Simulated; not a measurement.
# What LDA and CCSD(T) cost for InGeH5O

InGeH5O (SMILES [OH][GeH2][InH2]) has 8 atoms, and is taken here as neutral and with spin multiplicity 1. A run at the CCSD(T)/def2-TZVPP level (199 basis functions) needed 72 s, on 4 threads of an Arm Neoverse V2. Every run below took under five minutes.

Neighbour distances include: In–Ge 2.61 Å, Ge–O 1.80 Å, In–H 1.72 to 1.73 Å, Ge–H 1.55 Å. Single points, run with an electronic-structure code. Settings: core potential. Hardware for each run: 4 threads of an Arm Neoverse V2.

| Method | Basis | Energy (hartree) | Correlation energy (hartree) | HOMO–LUMO gap (eV) | Dipole (D) | Wall time | Notes |
| --- | --- | --- | --- | --- | --- | --- | --- |
| LDA | def2-TZVPP (199 functions) | −2341.34405 | – | 3.32 | – | 0.80 s |  |
| BLYP-D4 | def2-TZVPP (199 functions) | −2345.40225 | – | 3.36 | – | 1.4 s |  |
| B97M-V | def2-TZVPP (199 functions) | −2344.99669 | – | 3.74 | – | 5.5 s |  |
| r²SCAN-D4 | def2-TZVPP (199 functions) | −2345.42577 | – | 3.94 | 0.95 | 3.0 s | also forces |
| HSE06-D4 | def2-TZVPP (199 functions) | −2345.05459 | – | 4.47 | – | 2.2 s |  |
| PBE0-D4 | def2-TZVPP (199 functions) | −2345.05968 | – | 5.22 | – | 2.0 s |  |
| r²SCAN0-D4 | def2-TZVPP (199 functions) | −2345.36177 | – | 5.52 | – | 3.4 s |  |
| PBE-QIDH | def2-TZVPP (199 functions) | −2344.51365 | – | – | – | 3.5 s | 14 frozen orbitals |
| MP2 | def2-QZVPP (378 functions) | −2343.70340 | −1.26835 | – | – | 11 s | 14 frozen orbitals |
| RPA@PBE | def2-TZVPP (199 functions) | −2343.55350 | −1.23031 | – | – | 3.5 s | 14 frozen orbitals |
| CCSD(T) | def2-TZVPP (199 functions) | −2343.22635 | −0.83875 | – | – | 72 s | 14 frozen orbitals |

On like hardware and at like settings, PBE-QIDH/def2-TZVPP took about 2.6 times as long as BLYP-D4/def2-TZVPP, RPA@PBE/def2-TZVPP about 2.6 times and CCSD(T)/def2-TZVPP about 53 times. No ratio to BLYP-D4/def2-TZVPP is drawn for r²SCAN-D4/def2-TZVPP or MP2/def2-QZVPP, since the runs differ in settings.

The CCSD(T)/def2-TZVPP run was launched with `dft run in.yaml --threads 4 --pin off --events-out ev --progress --plain --max-ram 10444MiB`.

Times are wall-clock times, each measured once on a shared host, where other jobs can slow it. The program was a development build of December 2026, and later builds may differ in speed. Unless noted, its times include a search for a lower state from other starts. The results hold for the settings shown, and need not be converged.
